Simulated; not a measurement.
What HF and r²SCAN cost for GaH3O2Cl

GaH3O2Cl has 7 atoms, and is taken here with a charge of +1 and with spin multiplicity 1. A run at the r²SCAN-D4/def2-SVP level (93 basis functions) needed 3.6 s, on 2 threads of an AMD EPYC (Zen 3). Every run below took under ten seconds.

Neighbour distances: Ga–O 2.31 Å, O–Cl 1.71 Å, O–H 0.97 Å. No bond of normal length joins HOCl and GaH2O, which come within 2.43 Å. Single points, run with an electronic-structure code. Each run used 2 threads of an AMD EPYC (Zen 3).

Method     Basis                    Energy (hartree)  Wall time  Notes
r²SCAN-D4  def2-SVP (93 functions)  −2536.38956       3.6 s      no search from other starts
HF         STO-3G (40 functions)    −2504.59097       6.3 s

No cost ratio is given, since the runs differ in settings.

The r²SCAN-D4/def2-SVP run was launched with:
    dft run input.yaml --threads 2 --pin off --max-ram 4350MiB --events-out events.jsonl --progress --plain --runs-dir runs

Times are wall-clock times, each measured once on a host shared with other jobs, which makes it rough. The program was a development build of December 2026, and later builds may differ in speed. Unless noted, its times include a search for a lower state from other starts. The results hold for the settings shown, and need not be converged.
